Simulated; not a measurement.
# How long does RPA@PBE take for C24H8MnN16?

C24H8MnN16 has 49 atoms, and is taken here as neutral and with spin multiplicity 4, which need not be its ground state. A run at the RPA@PBE/def2-SVP level (631 basis functions) took 16 s, on one NVIDIA H100 GPU and 4 threads of an AMD EPYC 7R13 (Zen 3), building on an earlier run.

Neighbour distances: Mn–N 1.94 to 1.97 Å, C–N 1.31 to 1.40 Å, C–C 1.41 to 1.47 Å, C–H 1.10 Å. Single points, computed with an electronic-structure code. Settings: unrestricted; no search from other starts. Hardware for each run: one NVIDIA H100 GPU and 4 threads of an AMD EPYC 7R13 (Zen 3).

| Method | Basis | Energy (hartree) | Correlation energy (hartree) | Wall time | Notes |
| --- | --- | --- | --- | --- | --- |
| PBE-D4 | def2-TZVP (1333 functions) | −2945.00911 | – | 21 s | density fitting; started from an earlier run |
| revPBE-D4 | def2-TZVP (1333 functions) | −2946.91276 | – | 22 s | density fitting; started from an earlier run |
| r²SCAN-D4 | def2-TZVP (1333 functions) | −2946.26288 | – | 76 s | density fitting; started from an earlier run; also forces |
| HF | 6-31G (403 functions) | −2933.51294 | – | 22 s | density fitting |
| B3LYP-D4 | 6-31G (403 functions) | −2945.93625 | – | 22 s | density fitting |
| PBE0-D4 | def2-TZVP (1333 functions) | −2944.98396 | – | 40 s | density fitting; started from an earlier run; also forces |
| r²SCANh-D4 | def2-TZVP (1333 functions) | −2946.12084 | – | 83 s | density fitting; started from an earlier run |
| MP2 | def2-SVP (631 functions) | −2938.54654 | −5.49559 | 22 s | 45 frozen orbitals; started from an earlier run |
| RPA@PBE | def2-SVP (631 functions) | −2941.33147 | −8.82434 | 16 s | 45 frozen orbitals; started from an earlier run |

No ratio to PBE-D4/def2-TZVP is drawn for the higher levels, because of different settings or a start from an earlier run. ⟨S²⟩ of the unrestricted determinant reaches 8.69, against 3.75 for a pure spin state.

The RPA@PBE/def2-SVP run was launched with `dft run in.yaml --threads 4 --pin off --events-out ev --progress --plain --max-ram 46080MiB --backend cuda --devices 0, --max-vram 37GiB`.

Times are wall-clock times, each measured once on a shared host, where other jobs can slow it. Other jobs may have used the GPU too. The program was a development build of December 2026, and later builds may differ in speed. Results belong to these settings; their convergence is not shown here.
